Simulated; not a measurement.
# SiNH4 at 6 levels of theory: results, times and hardware

SiNH4 has 6 atoms, and is taken here with a charge of −1 and with spin multiplicity 1. A run at the CCSD(T)/def2-TZVPPD level (153 basis functions) took 4.9 s, on 2 threads of an Intel Xeon 6975P-C (Granite Rapids). Every run below took under ten seconds.

Neighbour distances: Si–N 1.66 Å, Si–H 1.60 Å, N–H 1.02 Å, H–H 0.77 Å. No bond of normal length joins SiNH2 and H2, which come within 2.24 Å. Single points, computed with an electronic-structure code. Settings: def2-TZVPPD (153 functions). Each run used 2 threads of an Intel Xeon 6975P-C (Granite Rapids).

| Method | Energy (hartree) | Correlation energy (hartree) | HOMO–LUMO gap (eV) | Wall time | Notes |
| --- | --- | --- | --- | --- | --- |
| PBE-D4 | −346.42556 | – | – | 0.60 s |  |
| r²SCAN-D4 | −346.57810 | – | – | 1.1 s |  |
| B3LYP-D4 | −346.67870 | – | – | 0.80 s |  |
| PBE0-D4 | −346.44792 | – | 4.41 | 0.80 s |  |
| ωB97M-V | −346.58717 | – | – | 2.2 s |  |
| CCSD(T) | −346.08713 | −0.42160 | – | 4.9 s | 6 frozen orbitals |

At the same numerical settings on the same kind of machine, ωB97M-V took about 2.0 times as long as r²SCAN-D4, and CCSD(T) about 4.5 times. No ratio to r²SCAN-D4 is drawn for B3LYP-D4 or PBE0-D4, because of a very short run.

The CCSD(T) run was launched with `dft run in.yaml --threads 2 --pin off --events-out ev --progress --plain --max-ram 4352MiB`.

Each time is the wall time of a single run on a shared host, where other jobs can slow it. The program was a development build of December 2026, and later builds may differ in speed. Unless noted, its times include a search for a lower state from other starts. The results hold for the settings shown, and need not be converged.
